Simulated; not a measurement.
# W2MnBiN: results and run times by method

The system is a crystal of composition W2MnBiN. A run at the r²SCAN level (5 atoms, 10×10×4 k mesh) finished in 31 s, on 1 thread of an Intel Xeon Platinum 8375C (Ice Lake). Every run below took under five minutes.

Cell: 5 atoms, space group P4mm, edges of 2.991, 2.991 and 9.196 Å, angles of 90°, 16.45 Å³ per atom. Single points with forces and stress, run with an electronic-structure code. Settings: a 10×10×4 k mesh; no spin polarisation. Hardware for each run: 1 thread of an Intel Xeon Platinum 8375C (Ice Lake).

| Method | Basis | Gap (eV) | Pressure (GPa) | Largest force (eV/Å) | Wall time | Notes |
| --- | --- | --- | --- | --- | --- | --- |
| PBE | PAW, 420 eV | none | 0.0 | 0.002 | 97 s | also bands on a path, DOS, Bader charges, populations and fields on a grid |
| r²SCAN | PAW, 500 eV | none | −3.8 | 0.227 | 31 s |  |

No cost ratio is given, since the runs differ in settings.

The r²SCAN run was launched with `dft run input.yaml --threads 1 --pin off --max-ram 2560MiB --backend cpu --events-out ev --progress --plain --runs-dir out`.

Times are wall-clock times, each measured once on a shared host, where other jobs can slow it. The times of the program are those of a development build of December 2026. The results hold for the settings shown, and need not be converged.
